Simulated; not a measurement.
# Timings for NaSi2H2F: HF and r²SCAN

NaSi2H2F (SMILES F[SiH2][Si][Na]) has 6 atoms, and is taken here as neutral and with spin multiplicity 3, which need not be its ground state. A run at the r²SCAN-D4/def2-SVP level (75 basis functions) finished in 12 s, on 1 thread of an AMD EPYC (Zen 3). Every run below took under a minute.

Neighbour distances: Si–Si 2.25 Å, Na–Si 2.85 Å, Si–F 1.68 Å, Si–H 1.47 Å. Single points, computed with an electronic-structure code. Settings: unrestricted. Each one ran with 1 thread of an AMD EPYC (Zen 3).

| Method | Basis | Energy (hartree) | Wall time | Notes |
| --- | --- | --- | --- | --- |
| r²SCAN-D4 | def2-SVP (75 functions) | −841.87331 | 12 s | no search from other starts |
| HF | STO-3G (34 functions) | −830.15179 | 0.95 s |  |

No cost ratio is given, since the runs differ in settings.

The r²SCAN-D4/def2-SVP run was launched with `dft run input.yaml --threads 1 --pin off --max-ram 2610MiB --events-out events.jsonl --progress --plain --runs-dir runs`.

Each time is the wall time of a single run on a shared host, where other jobs can slow it. The times of the program are those of a development build of December 2026. Unless noted, its times include a search for a lower state from other starts. Results belong to these settings; their convergence is not shown here.
